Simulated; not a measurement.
# Timings for Si9: PBE, PBE0 and more

Si9 has 9 atoms, and is taken here as neutral and with spin multiplicity 3, which need not be its ground state. A run at the PBE0-D4/def2-TZVPD level (387 basis functions) needed 67 s, on 4 threads of an Arm Neoverse V1.

Neighbour distances: Si–Si 2.27 to 2.63 Å. Single points, run with an electronic-structure code. Settings: def2-TZVPD (387 functions); unrestricted; no search from other starts. Each one ran with 4 threads of an Arm Neoverse V1.

| Method | Energy (hartree) | Wall time | Notes |
| --- | --- | --- | --- |
| PBE-D4 | −2604.18489 | 61 s | started from an earlier run |
| LC-ωPBE | −2604.45650 | 99 s | started from an earlier run |
| PBE0-D4 | −2604.38012 | 67 s |  |

No ratio to PBE-D4 is drawn for LC-ωPBE or PBE0-D4, because of different settings or a start from an earlier run.

The PBE0-D4 run was launched with `dft run in.yaml --threads 4 --pin off --events-out ev --progress --plain --max-ram 6963MiB`.

Each time is the wall time of a single run on a host shared with other jobs, which makes it rough. The times of the program are those of a development build of December 2026. Results belong to these settings; their convergence is not shown here.
